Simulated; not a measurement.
# Timings for TaNbSi: PBE and r²SCAN

The system is a crystal of composition TaNbSi. A relaxation of cell and atoms at the r²SCAN level (12 atoms, 8×6×6 k mesh) finished in 5.6 min, on 2 threads of an Arm Neoverse V2.

Starting cell: 12 atoms, space group Ama2, edges of 5.080, 6.177 and 6.177 Å, angles of 90°, 16.15 Å³ per atom. Relaxation of cell and atoms, computed with an electronic-structure code. Settings: plane waves to 500 eV with PAW; an 8×6×6 k mesh; no spin polarisation. r²SCAN took 5.6 min on 2 threads of an Arm Neoverse V2. Result: relaxed volume 16.15 Å³/atom, no gap.

Starting cell: 12 atoms, space group Amm2, edges of 5.112, 6.192 and 6.192 Å, angles of 90°, 16.33 Å³ per atom. Relaxation of cell and atoms, run with an electronic-structure code. Settings: plane waves to 420 eV with PAW; an 8×6×6 k mesh; no spin polarisation. PBE took 3.8 min on 2 threads of an Arm Neoverse V1. Result: relaxed volume 16.34 Å³/atom, no gap.

The r²SCAN run was launched with `dft run input.yaml --threads 2 --pin off --max-ram 5120MiB --backend cpu --events-out ev --progress --plain --runs-dir out`.

Each time is the wall time of a single run on a host shared with other jobs, which makes it rough. The program was a development build of December 2026, and later builds may differ in speed. The results hold for the settings shown, and need not be converged.
